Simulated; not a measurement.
# The cost of calculations on SiN2H9OF

SiN2H9OF has 14 atoms, and is taken here as neutral and with spin multiplicity 1. A geometry optimisation at the BHLYP-D4/def2-SVP level (119 basis functions) took 27 s, on 4 threads of an Arm Neoverse V1.

Neighbour distances at the start include: Si–N 1.72 to 1.79 Å, Si–H 1.47 Å, F–H 0.91 Å, O–H 0.96 Å. No bond of normal length joins SiN2H6, HF and H2O, which come within 2.26 Å. Geometry optimisation, run with an electronic-structure code. Settings: def2-SVP (119 functions); unrestricted. BHLYP-D4 took 27 s on 4 threads of an Arm Neoverse V1. Result: energy −579.09143 hartree, dipole 5.33 D.

Neighbour distances at the start include: Si–N 1.71 to 1.80 Å, Si–H 1.49 to 1.50 Å, F–H 0.92 Å, O–H 0.97 Å. No bond of normal length joins SiN2H6, H2O and HF, which come within 2.10 Å. Geometry optimisation, computed with an electronic-structure code. Settings: 6-31G* (97 functions). r²SCAN took 48 s on 2 threads of an Intel Xeon 6975P-C (Granite Rapids). Result: energy −579.32728 hartree, dipole 3.01 D.

The BHLYP-D4/def2-SVP run was launched with `dft run input.yaml --threads 4 --pin off --max-ram 5120MiB --backend cpu --events-out ev --progress --plain --runs-dir out`.

Times are wall-clock times, each measured once on a shared host, where other jobs can slow it. The times of the program are those of a development build of December 2026. Unless noted, its times include a search for a lower state from other starts. The results hold for the settings shown, and need not be converged.
